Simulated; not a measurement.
# C2H10SeSi2 at 3 levels of theory: results, times and hardware

C2H10SeSi2 (SMILES [SiH3]CC[SiH2][SeH]) has 15 atoms, and is taken here as neutral and with spin multiplicity 1. A run at the CCSD(T)/def2-SVP level (146 basis functions) took 42 s, on 2 threads of an Intel Xeon at 2.7 GHz. Every run below took under a minute.

Neighbour distances include: Si–Se 2.29 Å, Si–C 1.89 Å, C–C 1.53 Å, Se–H 1.47 Å. Single points, computed with an electronic-structure code. Each run used 2 threads of an Intel Xeon at 2.7 GHz.
- MP2 (def2-TZVPP, 334 functions; 21 frozen orbitals): 20 s; energy −3060.23181 hartree, correlation energy −0.88375 hartree
- CCSD(T) (def2-SVP, 146 functions; 21 frozen orbitals): 42 s; energy −3059.58329 hartree, correlation energy −0.82494 hartree

No ratio is drawn from the two times, since the runs differ in settings.

Another geometry was used too. Neighbour distances include: Si–Se 2.29 Å, Si–C 1.90 Å, C–C 1.53 Å, Se–H 1.44 Å. Single point, run with an electronic-structure code. Settings: def2-SVP (146 functions); no search from other starts. r²SCAN-D4 took 3.0 s on 2 threads of an Intel Xeon at 2.7 GHz. Result: energy −3062.14385 hartree.

The CCSD(T)/def2-SVP run was launched with `dft run input.yaml --threads 2 --pin off --max-ram 5220MiB --events-out events.jsonl --progress --plain --runs-dir runs`.

Each time is the wall time of a single run on a host shared with other jobs, which makes it rough. The times of the program are those of a development build of December 2026. Unless noted, its times include a search for a lower state from other starts. Results belong to these settings; their convergence is not shown here.
